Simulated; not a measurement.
# What PBE and CCSD(T) cost for CH6ClNSi2

CH6ClNSi2 (SMILES [SiH3]C1N[SiH]1Cl) has 11 atoms, and is taken here as neutral and with spin multiplicity 1. A run at the CCSD(T)/def2-TZVPP level (272 basis functions) needed 2.8 min, on 4 threads of an Arm Neoverse V1. Every run below took under five minutes.

Neighbour distances include: Si–Cl 2.04 Å, Si–N 1.70 Å, Si–C 1.82 to 1.86 Å, C–N 1.53 Å. Single points, run with an electronic-structure code. Each run used 4 threads of an Arm Neoverse V1.

| Method | Basis | Energy (hartree) | Correlation energy (hartree) | HOMO–LUMO gap (eV) | Dipole (D) | Wall time | Notes |
| --- | --- | --- | --- | --- | --- | --- | --- |
| PBE-D4 | def2-TZVPP (272 functions) | −1135.13900 | – | 4.72 | 0.82 | 3.5 s | also forces |
| r²SCAN-D4 | def2-TZVPP (272 functions) | −1135.60639 | – | 5.23 | 0.80 | 6.0 s | also forces |
| PBE0-D4 | def2-TZVPP (272 functions) | −1135.24143 | – | 6.81 | – | 3.7 s |  |
| ωB97M-V | def2-TZVPP (272 functions) | −1135.63360 | – | 10.74 | 0.83 | 14 s | also forces |
| ωB97X-V | def2-TZVPP (272 functions) | −1135.55446 | – | 11.15 | – | 9.5 s |  |
| B2PLYP | def2-TZVPP (272 functions) | −1135.28753 | – | – | – | 7.0 s | 17 frozen orbitals |
| MP2 | def2-QZVPP (504 functions) | −1134.16975 | −0.87067 | – | – | 25 s | 17 frozen orbitals |
| CCSD(T) | def2-TZVPP (272 functions) | −1134.16366 | −0.90014 | – | – | 2.8 min | 17 frozen orbitals |

At the same numerical settings on the same kind of machine, r²SCAN-D4/def2-TZVPP took about 1.7 times as long as PBE-D4/def2-TZVPP, and ωB97M-V/def2-TZVPP about 3.9 times. No ratio to PBE-D4/def2-TZVPP is drawn for the other higher levels, since the runs differ in settings.

The CCSD(T)/def2-TZVPP run was launched with `dft run in.yaml --threads 4 --pin off --events-out ev --progress --plain --max-ram 10444MiB`.

Each time is the wall time of a single run on a shared host, where other jobs can slow it. The times of the program are those of a development build of December 2026. Unless noted, its times include a search for a lower state from other starts. Results belong to these settings; their convergence is not shown here.
